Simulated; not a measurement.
# The cost of calculations on C2H4B

C2H4B has 7 atoms, and is taken here as neutral and with spin multiplicity 2. A run at the CCSD(T)/def2-TZVPP level (149 basis functions) needed 33 s, on 2 threads of an Arm Neoverse V2.

Neighbour distances: C–C 1.38 Å, B–C 1.43 Å, C–H 1.08 to 1.10 Å, B–H 1.17 Å. Single points, computed with an electronic-structure code. Settings: def2-TZVPP (149 functions); unrestricted. Hardware for each run: 2 threads of an Arm Neoverse V2.

| Method | Energy (hartree) | Correlation energy (hartree) | Wall time | Notes |
| --- | --- | --- | --- | --- |
| PBE-D4 | −103.23590 | – | 2.6 s |  |
| r²SCAN-D4 | −103.32227 | – | 4.9 s |  |
| B3LYP-D4 | −103.40565 | – | 2.3 s |  |
| PBE0-D4 | −103.25218 | – | 2.3 s |  |
| ωB97M-V | −103.32650 | – | 9.5 s |  |
| CCSD(T) | −103.13308 | −0.44502 | 33 s | 3 frozen orbitals |

No ratio to PBE-D4 is drawn for the higher levels, because of different settings or searches for a lower state. ⟨S²⟩ of the unrestricted determinant reaches 0.91, against 0.75 for a pure spin state.

Another geometry was used too. Neighbour distances: C–C 1.39 Å, B–C 1.43 Å, C–H 1.09 to 1.11 Å, B–H 1.18 Å. Single points, computed with an electronic-structure code. Settings: def2-SVP (62 functions); unrestricted. Each one ran with 1 thread of an Arm Neoverse V1.

| Method | Energy (hartree) | Correlation energy (hartree) | Wall time | Notes |
| --- | --- | --- | --- | --- |
| PBE | −103.11717 | – | 2.8 s |  |
| HF | −102.57406 | – | 0.97 s |  |
| MP2 | −102.88718 | −0.31312 | 1.1 s | 3 frozen orbitals |

No ratio to PBE is drawn for MP2, because of searches for a lower state. ⟨S²⟩ of the unrestricted determinant reaches 0.92, against 0.75 for a pure spin state.

The CCSD(T)/def2-TZVPP run was launched with `dft run in.yaml --threads 2 --pin off --events-out ev --progress --plain --max-ram 4352MiB`.

Times are wall-clock times, each measured once on a shared host, where other jobs can slow it. The program was a development build of December 2026, and later builds may differ in speed. Unless noted, its times include a search for a lower state from other starts. Results belong to these settings; their convergence is not shown here.
